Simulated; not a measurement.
# CH2NSe: results and run times by method

CH2NSe (SMILES [NH-]C=[Se]) has 5 atoms, and is taken here with a charge of −1 and with spin multiplicity 1. A run at the CCSD(T)/def2-TZVPPD level (165 basis functions) needed 21 s, on 2 threads of an Arm Neoverse V1. Every run below took under a minute.

Neighbour distances: C–Se 1.88 Å, C–N 1.28 Å, N–H 1.02 Å, C–H 1.10 Å. Single points, computed with an electronic-structure code. Settings: def2-TZVPPD (165 functions). Each run used 2 threads of an Arm Neoverse V1.
- PBE-D4: 1.9 s; energy −2495.22815 hartree
- r²SCAN-D4: 4.4 s; energy −2495.63142 hartree
- B3LYP-D4: 2.9 s; energy −2495.74180 hartree
- PBE0-D4: 2.7 s; energy −2495.30209 hartree, HOMO–LUMO gap 4.50 eV
- ωB97M-V: 9.0 s; energy −2495.52452 hartree
- CCSD(T) (11 frozen orbitals): 21 s; energy −2494.07086 hartree, correlation energy −0.68918 hartree

With matching settings and hardware, r²SCAN-D4 took about 2.3 times as long as PBE-D4, ωB97M-V about 4.8 times and CCSD(T) about 11 times.

The CCSD(T) run was launched with `dft run in.yaml --threads 2 --pin off --events-out ev --progress --plain --max-ram 4352MiB`.

Each time is the wall time of a single run on a host shared with other jobs, which makes it rough. The program was a development build of December 2026, and later builds may differ in speed. Unless noted, its times include a search for a lower state from other starts. The results hold for the settings shown, and need not be converged.
